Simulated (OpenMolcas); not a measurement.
# AlH2BrF at 4 levels of theory: results, times and hardware

AlH2BrF (SMILES [F][AlH2-][Br]) has 5 atoms, and is taken here with a charge of −1 and with spin multiplicity 1. A run at the PBE0/def2-SVP level (74 basis functions) took 16 s in OpenMolcas, on 1 thread of an Arm Neoverse V1. Every run below took under a minute.

Neighbour distances: Al–Br 2.32 Å, Al–F 1.69 Å, Al–H 1.58 Å. Single points with forces, run with OpenMolcas 26.06. Each run used 1 thread of an Arm Neoverse V1.

| Method | Basis | Energy (hartree) | HOMO–LUMO gap (eV) | Wall time | Notes |
| --- | --- | --- | --- | --- | --- |
| TPSS | pcseg-1 (69 functions) | −2917.44404 | 6.37 | 24 s |  |
| HF | def2-SVP (74 functions) | −2914.65435 | 14.65 | 6.0 s |  |
| B3LYP | 6-31G* (73 functions) | −2917.56097 | 7.68 | 21 s | Cartesian functions |
| PBE0 | def2-SVP (74 functions) | −2916.84771 | 8.63 | 16 s |  |

On like hardware and at like settings, PBE0/def2-SVP took about 2.6 times as long as HF/def2-SVP. No ratio to HF/def2-SVP is drawn for B3LYP/6-31G*, since the runs differ in settings.

The PBE0/def2-SVP run was launched with `pymolcas job.inp > job.log`.

Each time is the wall time of a single run on a host shared with other jobs, which makes it rough. The results hold for the settings shown, and need not be converged.
